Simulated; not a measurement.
# How long does CCSD(T) take for C6H10O6Sn?

C6H10O6Sn has 23 atoms, and is taken here as neutral and with spin multiplicity 1. A run at the CCSD(T)/def2-TZVPP level (562 basis functions) took 86 s, on one NVIDIA H100 GPU and 11 threads of an AMD EPYC 7R13 (Zen 3). Every run below took under five minutes.

Neighbour distances include: Sn–O 2.12 to 2.30 Å, Sn–C 2.54 to 2.58 Å, C–O 1.25 to 1.28 Å, C–C 1.49 Å. Single points, run with an electronic-structure code. Settings: core potential. Each run used one NVIDIA H100 GPU and 11 threads of an AMD EPYC 7R13 (Zen 3).

| Method | Basis | Energy (hartree) | Correlation energy (hartree) | HOMO–LUMO gap (eV) | Dipole (D) | Wall time | Notes |
| --- | --- | --- | --- | --- | --- | --- | --- |
| LDA | def2-TZVPP (562 functions) | −895.07198 | – | 5.16 | – | 2.4 s |  |
| BLYP-D4 | def2-TZVPP (562 functions) | −900.56867 | – | 5.21 | – | 2.2 s |  |
| B97M-V | def2-TZVPP (562 functions) | −900.63473 | – | 6.06 | – | 3.2 s |  |
| r²SCAN-D4 | def2-TZVPP (562 functions) | −900.49221 | – | 5.90 | 1.65 | 2.9 s | also forces |
| HSE06-D4 | def2-TZVPP (562 functions) | −899.97467 | – | 7.01 | – | 2.9 s |  |
| PBE0-D4 | def2-TZVPP (562 functions) | −900.01065 | – | 7.79 | – | 2.3 s |  |
| r²SCAN0-D4 | def2-TZVPP (562 functions) | −900.35660 | – | 8.22 | – | 2.8 s |  |
| PBE-QIDH | def2-TZVPP (562 functions) | −899.69905 | – | – | – | 3.9 s | 16 frozen orbitals |
| MP2 | def2-QZVPP (1066 functions) | −899.11597 | −3.08451 | – | – | 6.5 s | 16 frozen orbitals |
| RPA@PBE | def2-TZVPP (562 functions) | −899.94788 | −4.13943 | – | – | 4.7 s | 16 frozen orbitals |
| CCSD(T) | def2-TZVPP (562 functions) | −898.83246 | −2.83586 | – | – | 86 s | 16 frozen orbitals |

No ratio to LDA/def2-TZVPP is drawn for the higher levels, because of different settings or a GPU on a shared host.

The CCSD(T)/def2-TZVPP run was launched with `dft run in.yaml --threads 11 --pin off --events-out ev --progress --plain --max-ram 110592MiB --backend cuda --devices 0, --max-vram 75GiB`.

Times are wall-clock times, each measured once on a host shared with other jobs, which makes it rough. The program was a development build of December 2026, and later builds may differ in speed. Unless noted, its times include a search for a lower state from other starts. The results hold for the settings shown, and need not be converged.
